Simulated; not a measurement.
C3H5NO at 11 levels of theory: results, times and hardware

C3H5NO (SMILES OC1=CNC1) has 10 atoms, and is taken here as neutral and with spin multiplicity 1. A run at the CCSD(T)/def2-TZVPP level (225 basis functions) needed 2.9 min, on 2 threads of an Arm Neoverse V2. Every run below took under five minutes.

Neighbour distances include: C–O 1.35 Å, C–N 1.44 to 1.49 Å, C–C 1.34 to 1.51 Å, O–H 0.96 Å. Single points, run with an electronic-structure code. Each run used 2 threads of an Arm Neoverse V2.

Method     Basis                       Energy (hartree)  Correlation energy (hartree)  HOMO–LUMO gap (eV)  Dipole (D)  Wall time  Notes
BLYP-D4    def2-TZVPP (225 functions)  −247.25776        –                             4.24                –           2.7 s
revPBE-D4  def2-TZVPP (225 functions)  −247.27850        –                             4.42                –           2.5 s
B97M-V     def2-TZVPP (225 functions)  −247.29353        –                             5.00                –           12 s
r²SCAN-D4  def2-TZVPP (225 functions)  −247.18610        –                             5.03                2.37        6.5 s      also forces
HSE06-D4   def2-TZVPP (225 functions)  −247.03459        –                             5.77                –           3.5 s
LC-ωPBE    def2-TZVPP (225 functions)  −247.16594        –                             11.35               –           3.2 s
PBE0-D4    def2-TZVPP (225 functions)  −247.04765        –                             6.54                –           3.3 s
B2PLYP     def2-TZVPP (225 functions)  −247.12477        –                             –                   –           7.0 s      5 frozen orbitals
MP2        def2-QZVPP (435 functions)  −246.84222        −0.99262                      –                   –           31 s       5 frozen orbitals
RPA@PBE    def2-TZVPP (225 functions)  −247.24588        −1.45978                      –                   –           7.5 s      5 frozen orbitals
CCSD(T)    def2-TZVPP (225 functions)  −246.83110        −0.99285                      –                   –           2.9 min    5 frozen orbitals

On like hardware and at like settings, B2PLYP/def2-TZVPP took about 2.6 times as long as BLYP-D4/def2-TZVPP, RPA@PBE/def2-TZVPP about 2.8 times and CCSD(T)/def2-TZVPP about 65 times. No ratio to BLYP-D4/def2-TZVPP is drawn for r²SCAN-D4/def2-TZVPP or MP2/def2-QZVPP, since the runs differ in settings.

The CCSD(T)/def2-TZVPP run was launched with:
    dft run in.yaml --threads 2 --pin off --events-out ev --progress --plain --max-ram 4352MiB

Each time is the wall time of a single run on a shared host, where other jobs can slow it. The program was a development build of December 2026, and later builds may differ in speed. Unless noted, its times include a search for a lower state from other starts. The results hold for the settings shown, and need not be converged.
